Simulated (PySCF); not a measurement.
# CH7PSSi: results and run times by method

CH7PSSi (SMILES CS[SiH2]P) has 11 atoms, and is taken here as neutral and with spin multiplicity 1. An NMR calculation at the B3LYP/pcSseg-2 level (263 basis functions) took 36 s in PySCF, on 1 thread of an Intel Xeon Platinum 8488C (Sapphire Rapids).

Neighbour distances include: Si–S 2.14 Å, Si–P 2.26 Å, C–S 1.82 Å, P–H 1.43 Å. NMR calculations, computed with PySCF 2.14.0 (with in-house routines). Settings: pcSseg-2 (263 functions); density fitting.
- LDA: 40 s on 1 thread of an Intel Xeon Platinum 8488C (Sapphire Rapids); mean C shielding 163.6 ppm, mean H shielding 27.67 ppm, HOMO–LUMO gap 4.60 eV
- PBE: 52 s on 1 thread of an Intel Xeon Platinum 8488C (Sapphire Rapids); mean C shielding 161.5 ppm, mean H shielding 28.18 ppm, HOMO–LUMO gap 4.72 eV
- B3LYP: 36 s on 1 thread of an Intel Xeon Platinum 8488C (Sapphire Rapids); mean C shielding 161.8 ppm, mean H shielding 28.50 ppm, HOMO–LUMO gap 6.28 eV
- PBE0: 41 s on 1 thread of an Arm Neoverse N1; mean C shielding 167.5 ppm, mean H shielding 28.35 ppm, HOMO–LUMO gap 6.74 eV

With matching settings and hardware, B3LYP took about 0.69 times as long as PBE. A ratio under one can come from fewer iterations or a quieter host. No ratio to PBE is drawn for PBE0, since the runs differ in hardware.

Times are wall-clock times, each measured once on a shared host, where other jobs can slow it. The results hold for the settings shown, and need not be converged.
